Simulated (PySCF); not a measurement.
# Timings for C7H10F2: ωB97X-D and PBE0

C7H10F2 (SMILES FC1C=CCC(F)CC1) has 19 atoms, and is taken here as neutral and with spin multiplicity 1. An NMR calculation at the PBE0/pcSseg-1 level (203 basis functions) finished in 50 s in PySCF, on 1 thread of an Arm Neoverse N1. Every run below took under five minutes.

Neighbour distances: C–F 1.38 Å, C–C 1.34 to 1.52 Å, C–H 1.09 to 1.11 Å. TDDFT calculation with polarisability, run with PySCF 2.14.0 (with in-house routines). Settings: def2-SVPD (266 functions); density fitting; continuum solvent, dichloromethane. ωB97X-D (6 singlets) took 1.7 min on 1 thread of an Arm Neoverse N1. Result: lowest singlet excitation 6.91 eV, HOMO–LUMO gap 11.08 eV.

The geometry is the same as above. NMR calculation, run with PySCF 2.14.0 (with in-house routines). Settings: pcSseg-1 (203 functions); density fitting; continuum solvent, dichloromethane. PBE0 took 50 s on 1 thread of an Arm Neoverse N1. Result: mean C shielding 104.7 ppm, mean H shielding 27.80 ppm, HOMO–LUMO gap 7.50 eV.

Each time is the wall time of a single run on a host shared with other jobs, which makes it rough. The results hold for the settings shown, and need not be converged.
